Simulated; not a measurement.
# The cost of calculations on ZnSiNH5S

ZnSiNH5S has 9 atoms, and is taken here as neutral and with spin multiplicity 1. A run at the r²SCAN-D4/def2-SVP level (106 basis functions) took 2.1 s, on 2 threads of an Arm Neoverse V1. Every run below took under ten seconds.

Neighbour distances include: Zn–S 2.73 Å, Si–S 2.19 Å, Si–N 1.61 Å, Zn–H 1.50 Å. Single points, computed with an electronic-structure code. Each one ran with 2 threads of an Arm Neoverse V1.
- r²SCAN-D4 (def2-SVP, 106 functions; no search from other starts): 2.1 s; energy −2524.17845 hartree
- HF (STO-3G, 46 functions): 1.6 s; energy −2492.50849 hartree

No ratio is drawn from the two times, since the runs differ in settings.

The r²SCAN-D4/def2-SVP run was launched with `dft run input.yaml --threads 2 --pin off --max-ram 4350MiB --events-out events.jsonl --progress --plain --runs-dir runs`.

Times are wall-clock times, each measured once on a host shared with other jobs, which makes it rough. The times of the program are those of a development build of December 2026. Unless noted, its times include a search for a lower state from other starts. Results belong to these settings; their convergence is not shown here.
